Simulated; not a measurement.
# C3H6GeS: results and run times by method

C3H6GeS (SMILES CC#C[S][GeH3]) has 11 atoms, and is taken here as neutral and with spin multiplicity 1. A run at the CCSD(T)/def2-TZVPP level (267 basis functions) needed 3.6 min, on 4 threads of an Arm Neoverse V2. Every run below took under five minutes.

Neighbour distances include: Ge–S 2.24 Å, C–S 1.68 Å, C–C 1.21 to 1.45 Å, Ge–H 1.53 to 1.54 Å. Single points, run with an electronic-structure code. Each run used 4 threads of an Arm Neoverse V2.

| Method | Basis | Energy (hartree) | Correlation energy (hartree) | HOMO–LUMO gap (eV) | Dipole (D) | Wall time | Notes |
| --- | --- | --- | --- | --- | --- | --- | --- |
| PBE-D4 | def2-TZVPP (267 functions) | −2592.48966 | – | 4.07 | 1.56 | 2.4 s | also forces |
| r²SCAN-D4 | def2-TZVPP (267 functions) | −2593.02136 | – | 4.54 | 1.65 | 4.6 s | also forces |
| B3LYP-D4 | def2-TZVPP (267 functions) | −2593.21401 | – | 5.61 | 1.58 | 4.8 s | also forces |
| PBE0-D4 | def2-TZVPP (267 functions) | −2592.58811 | – | 6.08 | – | 3.1 s |  |
| ωB97X-V | def2-TZVPP (267 functions) | −2592.84061 | – | 10.38 | – | 7.5 s |  |
| B2PLYP | def2-TZVPP (267 functions) | −2592.52542 | – | – | – | 5.5 s | 17 frozen orbitals |
| MP2 | def2-QZVPP (510 functions) | −2591.28015 | −1.21838 | – | – | 23 s | 17 frozen orbitals |
| CCSD(T) | def2-TZVPP (267 functions) | −2590.99570 | −0.99211 | – | – | 3.6 min | 17 frozen orbitals |

On like hardware and at like settings, r²SCAN-D4/def2-TZVPP took about 1.9 times as long as PBE-D4/def2-TZVPP, and B3LYP-D4/def2-TZVPP about 2.0 times. No ratio to PBE-D4/def2-TZVPP is drawn for the other higher levels, since the runs differ in settings.

The CCSD(T)/def2-TZVPP run was launched with `dft run in.yaml --threads 4 --pin off --events-out ev --progress --plain --max-ram 10444MiB`.

Each time is the wall time of a single run on a host shared with other jobs, which makes it rough. The times of the program are those of a development build of December 2026. Unless noted, its times include a search for a lower state from other starts. The results hold for the settings shown, and need not be converged.
